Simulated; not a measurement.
Timings for C3H7FMg: BLYP, CCSD(T) and more

C3H7FMg (SMILES C[CH](C)[Mg][F]) has 12 atoms, and is taken here as neutral and with spin multiplicity 1. A run at the CCSD(T)/def2-TZVPP level (254 basis functions) finished in 4.7 min, on 4 threads of an Arm Neoverse V1. Every run below took under five minutes.

Neighbour distances: Mg–F 1.76 Å, Mg–C 2.10 Å, C–C 1.53 Å, C–H 1.09 to 1.10 Å. Single points, computed with an electronic-structure code. Hardware for each run: 4 threads of an Arm Neoverse V1.

Method     Basis                       Energy (hartree)  Correlation energy (hartree)  HOMO–LUMO gap (eV)  Dipole (D)  Wall time  Notes
BLYP-D4    def2-TZVPP (254 functions)  −418.54089        –                             3.65                –           2.2 s
revPBE-D4  def2-TZVPP (254 functions)  −418.50269        –                             3.75                –           2.0 s
B97M-V     def2-TZVPP (254 functions)  −418.51692        –                             3.94                –           10 s
r²SCAN-D4  def2-TZVPP (254 functions)  −418.45212        –                             4.23                2.05        4.4 s      also forces
BHLYP-D4   def2-TZVPP (254 functions)  −418.49017        –                             7.14                –           3.0 s
HSE06-D4   def2-TZVPP (254 functions)  −418.23253        –                             4.78                –           3.3 s
PBE0-D4    def2-TZVPP (254 functions)  −418.25025        –                             5.53                –           3.0 s
PBE-QIDH   def2-TZVPP (254 functions)  −418.18486        –                             –                   –           6.0 s      5 frozen orbitals
MP2        def2-QZVPP (501 functions)  −417.97175        −1.09141                      –                   –           26 s       5 frozen orbitals
RPA@PBE    def2-TZVPP (254 functions)  −418.39861        −1.58664                      –                   –           8.0 s      5 frozen orbitals
CCSD(T)    def2-TZVPP (254 functions)  −417.92397        −1.06378                      –                   –           4.7 min    5 frozen orbitals

On like hardware and at like settings, PBE-QIDH/def2-TZVPP took about 2.7 times as long as BLYP-D4/def2-TZVPP, RPA@PBE/def2-TZVPP about 3.6 times and CCSD(T)/def2-TZVPP about 130 times. No ratio to BLYP-D4/def2-TZVPP is drawn for r²SCAN-D4/def2-TZVPP or MP2/def2-QZVPP, since the runs differ in settings.

The CCSD(T)/def2-TZVPP run was launched with:
    dft run in.yaml --threads 4 --pin off --events-out ev --progress --plain --max-ram 10444MiB

Each time is the wall time of a single run on a host shared with other jobs, which makes it rough. The program was a development build of December 2026, and later builds may differ in speed. Unless noted, its times include a search for a lower state from other starts. Results belong to these settings; their convergence is not shown here.
